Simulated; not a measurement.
# C6H3O5SW at 4 levels of theory: results, times and hardware

C6H3O5SW has 16 atoms, and is taken here with a charge of −1 and with spin multiplicity 3, which need not be its ground state. A run at the MP2/def2-SVPD level (321 basis functions) took 2.2 min, on 4 threads of an Arm Neoverse V2, building on an earlier run. Every run below took under five minutes.

Neighbour distances include: W–S 2.55 Å, W–C 2.01 to 2.07 Å, C–S 1.82 Å, C–O 1.16 to 1.17 Å. Single points, run with an electronic-structure code. Settings: unrestricted; no search from other starts; core potential; started from an earlier run. Each one ran with 4 threads of an Arm Neoverse V2.

| Method | Basis | Energy (hartree) | Correlation energy (hartree) | Wall time | Notes |
| --- | --- | --- | --- | --- | --- |
| PBE-D4 | def2-SVP (219 functions) | −1070.68340 | – | 11 s |  |
| r²SCAN-D4 | def2-SVP (219 functions) | −1071.13316 | – | 27 s |  |
| PBE0-D4 | def2-SVP (219 functions) | −1070.60971 | – | 19 s |  |
| MP2 | def2-SVPD (321 functions) | −1068.98650 | −2.30390 | 2.2 min | 16 frozen orbitals |

No ratio to PBE-D4/def2-SVP is drawn for r²SCAN-D4/def2-SVP, PBE0-D4/def2-SVP or MP2/def2-SVPD, because of different settings or a start from an earlier run. The highest filled level lies above zero in at least one run, where the extra charge is then held only by the finite basis.

The MP2/def2-SVPD run was launched with `dft run in.yaml --threads 4 --pin off --events-out ev --progress --plain --max-ram 6963MiB`.

Each time is the wall time of a single run on a shared host, where other jobs can slow it. The program was a development build of December 2026, and later builds may differ in speed. Results belong to these settings; their convergence is not shown here.
